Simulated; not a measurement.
# What PBE and RPA@PBE cost for C8H24Ge3

C8H24Ge3 (SMILES [CH3][Ge]([CH3])([CH3])[Ge]([CH3])([CH3])[Ge]([CH3])([CH3])[CH3]) has 35 atoms, and is taken here as neutral and with spin multiplicity 1. A run at the RPA@PBE/def2-SVP level (328 basis functions) needed 49 s, on 4 threads of an Arm Neoverse V1, building on an earlier run.

Neighbour distances: Ge–Ge 2.43 Å, Ge–C 1.97 Å, C–H 1.10 Å. Single points, computed with an electronic-structure code. Settings: no search from other starts. Each one ran with 4 threads of an Arm Neoverse V1.

| Method | Basis | Energy (hartree) | Correlation energy (hartree) | HOMO–LUMO gap (eV) | Dipole (D) | Wall time | Notes |
| --- | --- | --- | --- | --- | --- | --- | --- |
| PBE-D4 | def2-SVP (328 functions) | −6547.98635 | – | 5.49 | – | 11 s | started from an earlier run |
| r²SCAN-D4 | def2-SVP (328 functions) | −6549.16765 | – | 6.01 | 0.05 | 23 s | started from an earlier run; also forces |
| HF | 6-31G (201 functions) | −6541.95654 | – | 12.66 | – | 6.5 s |  |
| B3LYP-D4 | 6-31G (201 functions) | −6549.49966 | – | 7.01 | – | 11 s |  |
| PBE0-D3(BJ) | STO-3G (118 functions) | −6473.94757 | – | – | 0.06 | 7.0 s | also forces |
| MP2 | def2-SVP (328 functions) | −6543.94590 | −1.87596 | – | – | 28 s | 35 frozen orbitals; started from an earlier run |
| RPA@PBE | def2-SVP (328 functions) | −6544.98089 | −3.02219 | – | – | 49 s | 35 frozen orbitals; started from an earlier run |

On like hardware and at like settings, B3LYP-D4/6-31G took about 1.7 times as long as HF/6-31G. No ratio to HF/6-31G is drawn for PBE0-D3(BJ)/STO-3G, MP2/def2-SVP or RPA@PBE/def2-SVP, since the runs differ in settings.

The RPA@PBE/def2-SVP run was launched with `dft run in.yaml --threads 4 --pin off --events-out ev --progress --plain --max-ram 6963MiB`.

Each time is the wall time of a single run on a shared host, where other jobs can slow it. The times of the program are those of a development build of December 2026. The results hold for the settings shown, and need not be converged.
